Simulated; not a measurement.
# How long does r²SCAN take for SrPtSn?

The system is a crystal of composition SrPtSn. A relaxation of cell and atoms at the r²SCAN level (12 atoms, 4×7×4 k mesh) took 52 s, on 4 threads of an AMD EPYC 9R45 (Zen 5).

Starting cell: 12 atoms, space group Pnma, edges of 7.642, 4.707 and 7.996 Å, angles of 90°, 23.97 Å³ per atom. Relaxations of cell and atoms, run with an electronic-structure code. Settings: no spin polarisation.
- PBE (plane waves to 420 eV with PAW; 6×8×6 mesh): 12 min on 1 thread of an Arm Neoverse V2; relaxed volume 24.92 Å³/atom, no gap
- r²SCAN (plane waves to 500 eV with PAW (an earlier set); 4×7×4 mesh): 52 s on 4 threads of an AMD EPYC 9R45 (Zen 5); relaxed volume 24.40 Å³/atom, no gap

No cost ratio is given, since the runs differ in hardware and settings.

The r²SCAN run was launched with `dft run input.yaml --threads 4 --pin off --max-ram 10240MiB --backend cpu --events-out ev --progress --plain --runs-dir out`.

Times are wall-clock times, each measured once on a host shared with other jobs, which makes it rough. The times of the program are those of a development build of December 2026. The results hold for the settings shown, and need not be converged.
